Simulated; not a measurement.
# What PBE and RPA@PBE cost for InSn6

InSn6 has 7 atoms, and is taken here with a charge of +1 and with spin multiplicity 1. A run at the RPA@PBE/def2-SVP level (182 basis functions) needed 23 s, on 4 threads of an Arm Neoverse N1, building on an earlier run. Every run below took under a minute.

Neighbour distances: Sn–Sn 2.85 to 3.23 Å, In–Sn 3.29 to 3.30 Å. Single points, computed with an electronic-structure code. Settings: no search from other starts. Hardware for each run: 4 threads of an Arm Neoverse N1.

| Method | Basis | Energy (hartree) | Correlation energy (hartree) | HOMO–LUMO gap (eV) | Wall time | Notes |
| --- | --- | --- | --- | --- | --- | --- |
| PBE-D4 | def2-SVP (182 functions) | −1476.01901 | – | 1.43 | 7.0 s | core potential; started from an earlier run |
| r²SCAN-D4 | def2-TZVP (350 functions) | −1476.57028 | – | 1.58 | 34 s | core potential; started from an earlier run |
| HF | STO-3G (189 functions) | −41462.65863 | – | 6.15 | 34 s |  |
| PBE0-D4 | def2-SVP (182 functions) | −1476.03494 | – | 2.55 | 16 s | core potential; started from an earlier run |
| MP2 | def2-SVP (182 functions) | −1469.99107 | −0.70738 | – | 16 s | 28 frozen orbitals; core potential; started from an earlier run |
| RPA@PBE | def2-SVP (182 functions) | −1470.28383 | −1.09302 | – | 23 s | 28 frozen orbitals; core potential; started from an earlier run |

No ratio to PBE-D4/def2-SVP is drawn for the higher levels, because of different settings or a start from an earlier run.

The RPA@PBE/def2-SVP run was launched with `dft run in.yaml --threads 4 --pin off --events-out ev --progress --plain --max-ram 4787MiB`.

Times are wall-clock times, each measured once on a shared host, where other jobs can slow it. The times of the program are those of a development build of December 2026. The results hold for the settings shown, and need not be converged.
